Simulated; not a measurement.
# InSiPO: results and run times by method

InSiPO (SMILES O=[Si]=[P][In]) has 4 atoms, and is taken here as neutral and with spin multiplicity 1. A run at the CCSD(T)/def2-TZVPP level (165 basis functions) took 82 s, on 1 thread of an AMD EPYC (Zen 3).

Neighbour distances: In–P 2.66 Å, Si–P 2.03 Å, Si–O 1.54 Å. Single points, computed with an electronic-structure code. Settings: core potential. Each run used 1 thread of an AMD EPYC (Zen 3).

| Method | Basis | Energy (hartree) | Correlation energy (hartree) | HOMO–LUMO gap (eV) | Dipole (D) | Wall time | Notes |
| --- | --- | --- | --- | --- | --- | --- | --- |
| PBE0 | def2-TZVPD (182 functions) | −895.96849 | – | 3.93 | 4.77 | 21 s | also forces |
| CCSD(T) | def2-TZVPP (165 functions) | −894.61608 | −0.79612 | – | – | 82 s | 15 frozen orbitals |

No cost ratio is given, since the runs differ in settings.

Another geometry was used too. Neighbour distances: In–P 2.68 Å, Si–P 2.08 Å, Si–O 1.51 Å. Single point, computed with an electronic-structure code. Settings: def2-SVP (76 functions); no search from other starts; core potential. r²SCAN-D4 took 4.8 s on 1 thread of an AMD EPYC (Zen 3). Result: energy −895.95872 hartree, HOMO–LUMO gap 2.56 eV.

The CCSD(T)/def2-TZVPP run was launched with `dft run input.yaml --threads 1 --pin off --max-ram 2610MiB --events-out events.jsonl --progress --plain --runs-dir runs`.

Times are wall-clock times, each measured once on a shared host, where other jobs can slow it. The program was a development build of December 2026, and later builds may differ in speed. Unless noted, its times include a search for a lower state from other starts. The results hold for the settings shown, and need not be converged.
